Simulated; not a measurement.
# What PBE and CCSD(T) cost for C8Ta

C8Ta has 9 atoms, and is taken here with a charge of +1 and with spin multiplicity 1. A run at the CCSD(T)/def2-SVP level (144 basis functions) took 4.2 min, on 4 threads of an Arm Neoverse V1, building on an earlier run. Every run below took under five minutes.

Neighbour distances: Ta–C 1.99 to 3.01 Å, C–C 1.29 to 1.33 Å. Single points, computed with an electronic-structure code. Settings: no search from other starts; core potential; started from an earlier run. Each one ran with 4 threads of an Arm Neoverse V1.

| Method | Basis | Energy (hartree) | Correlation energy (hartree) | HOMO–LUMO gap (eV) | Wall time | Notes |
| --- | --- | --- | --- | --- | --- | --- |
| PBE-D4 | def2-TZVP (288 functions) | −360.97897 | – | – | 6.5 s | also forces |
| r²SCAN-D4 | def2-TZVP (288 functions) | −361.14906 | – | 0.19 | 23 s |  |
| LC-ωPBE | def2-TZVP (288 functions) | −360.94491 | – | 6.19 | 16 s |  |
| PBE0-D4 | def2-TZVP (288 functions) | −360.89652 | – | 1.65 | 21 s |  |
| r²SCANh-D4 | def2-TZVP (288 functions) | −361.09542 | – | 0.85 | 29 s |  |
| MP2 | def2-TZVP (288 functions) | −360.24357 | −1.53733 | – | 28 s | 8 frozen orbitals |
| CCSD(T) | def2-SVP (144 functions) | −359.72399 | −1.37253 | – | 4.2 min | 8 frozen orbitals |

No ratio to PBE-D4/def2-TZVP is drawn for the higher levels, since the runs differ in settings. The T1 diagnostic reaches 0.079, so coupled cluster is less dependable here than usual.

The CCSD(T)/def2-SVP run was launched with `dft run in.yaml --threads 4 --pin off --events-out ev --progress --plain --max-ram 4787MiB`.

Times are wall-clock times, each measured once on a shared host, where other jobs can slow it. The program was a development build of December 2026, and later builds may differ in speed. The results hold for the settings shown, and need not be converged.
